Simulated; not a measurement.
Timings for Ga7P7: PBE and PBE0

Ga7P7 has 14 atoms, and is taken here as neutral and with spin multiplicity 3, which need not be its ground state. A run at the PBE0-D4/def2-TZVP level (595 basis functions) needed 17 s, on one NVIDIA H100 GPU and 2 threads of an AMD EPYC 7R13 (Zen 3).

Neighbour distances: Ga–Ga 2.79 to 2.99 Å, Ga–P 2.18 to 2.70 Å, P–P 2.30 Å. Single points, computed with an electronic-structure code. Settings: def2-TZVP (595 functions); unrestricted; no search from other starts; density fitting. Each one ran with one NVIDIA H100 GPU and 2 threads of an AMD EPYC 7R13 (Zen 3).

Method   Energy (hartree)  Wall time  Notes
PBE-D4   −15860.75535      16 s       started from an earlier run
PBE0-D4  −15861.16752      17 s

No cost ratio is given, since the runs differ in settings.

The PBE0-D4 run was launched with:
    dft run in.yaml --threads 2 --pin off --events-out ev --progress --plain --max-ram 22528MiB --backend cuda --devices 0, --max-vram 18GiB

Times are wall-clock times, each measured once on a host shared with other jobs, which makes it rough. Other jobs may have used the GPU too. The program was a development build of December 2026, and later builds may differ in speed. The results hold for the settings shown, and need not be converged.
